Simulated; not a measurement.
# The cost of calculations on CH5Sn

CH5Sn has 7 atoms, and is taken here with a charge of −1 and with spin multiplicity 1. A run at the CCSD(T)/def2-TZVPPD level (178 basis functions) needed 47 s, on 2 threads of an Arm Neoverse V2. Every run below took under a minute.

Neighbour distances: Sn–C 2.25 Å, Sn–H 1.80 Å, C–H 1.09 Å. Single points, computed with an electronic-structure code. Settings: def2-TZVPPD (178 functions); core potential. Hardware for each run: 2 threads of an Arm Neoverse V2.

| Method | Energy (hartree) | Correlation energy (hartree) | HOMO–LUMO gap (eV) | Wall time | Notes |
| --- | --- | --- | --- | --- | --- |
| PBE-D4 | −255.37475 | – | – | 1.6 s |  |
| r²SCAN-D4 | −255.49126 | – | – | 3.6 s |  |
| B3LYP-D4 | −255.53267 | – | – | 2.5 s |  |
| PBE0-D4 | −255.39196 | – | 4.15 | 2.1 s |  |
| ωB97M-V | −255.35067 | – | – | 7.5 s |  |
| CCSD(T) | −254.70492 | −0.57851 | – | 47 s | 5 frozen orbitals |

On like hardware and at like settings, r²SCAN-D4 took about 2.2 times as long as PBE-D4, ωB97M-V about 4.6 times and CCSD(T) about 28 times.

The CCSD(T) run was launched with `dft run in.yaml --threads 2 --pin off --events-out ev --progress --plain --max-ram 4352MiB`.

Each time is the wall time of a single run on a host shared with other jobs, which makes it rough. The program was a development build of December 2026, and later builds may differ in speed. Unless noted, its times include a search for a lower state from other starts. The results hold for the settings shown, and need not be converged.
